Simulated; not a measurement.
# The cost of calculations on BSi3

The system is a crystal of composition BSi3. A run at the r²SCAN level (4 atoms, 10×10×8 k mesh) took 21 s, on 1 thread of an Arm Neoverse V2. Every run below took under five minutes.

Cell: 4 atoms, space group P-4m2, edges of 3.427, 3.427 and 5.451 Å, angles of 90°, 16.00 Å³ per atom. Single points with forces and stress, run with an electronic-structure code. Settings: a 10×10×8 k mesh; no spin polarisation. Hardware for each run: 1 thread of an Arm Neoverse V2.
- PBE (plane waves to 420 eV with PAW; also bands on a path, DOS, Bader charges, populations and fields on a grid): 79 s; no gap, pressure 0.0 GPa, largest force 0.001 eV/Å
- r²SCAN (plane waves to 500 eV with PAW): 21 s; no gap, pressure −1.2 GPa, largest force 0.104 eV/Å

No ratio is drawn from the two times, since the runs differ in settings.

The r²SCAN run was launched with `dft run input.yaml --threads 1 --pin off --max-ram 2560MiB --backend cpu --events-out ev --progress --plain --runs-dir out`.

Times are wall-clock times, each measured once on a host shared with other jobs, which makes it rough. The program was a development build of December 2026, and later builds may differ in speed. Results belong to these settings; their convergence is not shown here.
